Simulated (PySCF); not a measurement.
# What B97-2 and PBE0 cost for C4H9F3Si2

C4H9F3Si2 (SMILES FC(F)(F)[SiH2][SiH2]C1CC1) has 18 atoms, and is taken here as neutral and with spin multiplicity 1. An NMR calculation at the PBE0/pcSseg-1 level (212 basis functions) finished in 29 s in PySCF, on 1 thread of an Arm Neoverse V2.

Neighbour distances include: Si–Si 2.34 Å, Si–C 1.87 to 1.94 Å, C–F 1.34 Å, C–C 1.49 to 1.51 Å. NMR calculations, run with PySCF 2.14.0 (with in-house routines). Settings: pcSseg-1 (212 functions); density fitting. Hardware for each run: 1 thread of an Arm Neoverse V2.
- B97-2: 27 s; mean C shielding 149.7 ppm, mean H shielding 29.45 ppm, HOMO–LUMO gap 7.63 eV
- PBE0 (also field gradients): 29 s; mean C shielding 150.1 ppm, mean H shielding 29.30 ppm, HOMO–LUMO gap 7.84 eV

No ratio is drawn from the two times, since the runs differ in settings.

Each time is the wall time of a single run on a host shared with other jobs, which makes it rough. Results belong to these settings; their convergence is not shown here.
